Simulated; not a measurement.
# How long does CCSD(T) take for CH3NNaSi?

CH3NNaSi has 7 atoms, and is taken here with a charge of +1 and with spin multiplicity 1. A run at the CCSD(T)/def2-TZVPP level (178 basis functions) took 66 s, on 2 threads of an Arm Neoverse V1. Every run below took under five minutes.

Neighbour distances include: Si–N 1.61 Å, Si–C 1.69 Å, Na–N 2.27 Å, N–H 1.02 Å. Single points, computed with an electronic-structure code. Settings: def2-TZVPP (178 functions). Each one ran with 2 threads of an Arm Neoverse V1.

| Method | Energy (hartree) | Correlation energy (hartree) | HOMO–LUMO gap (eV) | Wall time | Notes |
| --- | --- | --- | --- | --- | --- |
| PBE-D4 | −545.86448 | – | – | 3.0 s |  |
| r²SCAN-D4 | −546.13233 | – | – | 6.5 s |  |
| B3LYP-D4 | −546.28259 | – | – | 4.0 s |  |
| PBE0-D4 | −545.90439 | – | 4.47 | 4.2 s |  |
| ωB97M-V | −546.16745 | – | – | 14 s |  |
| CCSD(T) | −545.35216 | −0.69920 | – | 66 s | 8 frozen orbitals |

On like hardware and at like settings, r²SCAN-D4 took about 2.2 times as long as PBE-D4, ωB97M-V about 4.7 times and CCSD(T) about 22 times.

The CCSD(T) run was launched with `dft run in.yaml --threads 2 --pin off --events-out ev --progress --plain --max-ram 4352MiB`.

Each time is the wall time of a single run on a host shared with other jobs, which makes it rough. The times of the program are those of a development build of December 2026. Unless noted, its times include a search for a lower state from other starts. Results belong to these settings; their convergence is not shown here.
